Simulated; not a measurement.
# The cost of calculations on C4H6N2OS2

C4H6N2OS2 (SMILES CS(=O)Cc1ncsn1) has 15 atoms, and is taken here as neutral and with spin multiplicity 1. A run at the r²SCAN-D4/def2-SVP level (164 basis functions) took 3.6 s, on 4 threads of an Arm Neoverse V1.

Neighbour distances include: S–O 1.46 Å, N–S 1.63 Å, C–S 1.73 to 1.90 Å, C–N 1.29 to 1.35 Å. Single points, run with an electronic-structure code. Hardware for each run: 4 threads of an Arm Neoverse V1.

| Method | Basis | Energy (hartree) | Wall time | Notes |
| --- | --- | --- | --- | --- |
| r²SCAN-D4 | def2-SVP (164 functions) | −1136.34629 | 3.6 s | no search from other starts |
| HF | STO-3G (59 functions) | −1120.59362 | 0.47 s |  |

No cost ratio is given, since the runs differ in settings.

The r²SCAN-D4/def2-SVP run was launched with `dft run input.yaml --threads 4 --pin off --max-ram 7830MiB --events-out events.jsonl --progress --plain --runs-dir runs`.

Each time is the wall time of a single run on a host shared with other jobs, which makes it rough. The program was a development build of December 2026, and later builds may differ in speed. Unless noted, its times include a search for a lower state from other starts. Results belong to these settings; their convergence is not shown here.
